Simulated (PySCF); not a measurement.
# What B97-D and PBE0 cost for C6H10O

C6H10O (SMILES CC(=O)C1CCC1) has 17 atoms, and is taken here as neutral and with spin multiplicity 1. A TDDFT calculation at the PBE0/def2-SVPD level (223 basis functions) finished in 31 s in PySCF, on 1 thread of an Arm Neoverse V2.

Neighbour distances: C–O 1.20 Å, C–C 1.51 to 1.55 Å, C–H 1.09 Å. TDDFT calculations with polarisability, computed with PySCF 2.14.0 (with in-house routines). Settings: def2-SVPD (223 functions); density fitting. Hardware for each run: 1 thread of an Arm Neoverse V2.
- B97-D (6 singlets and 2 triplets): 47 s; lowest singlet excitation 4.35 eV, HOMO–LUMO gap 4.17 eV
- PBE0 (6 singlets and 2 triplets; also fields on a grid): 31 s; lowest singlet excitation 4.49 eV, HOMO–LUMO gap 6.77 eV

No ratio is drawn from the two times, since the runs differ in settings.

Each time is the wall time of a single run on a host shared with other jobs, which makes it rough. The results hold for the settings shown, and need not be converged.
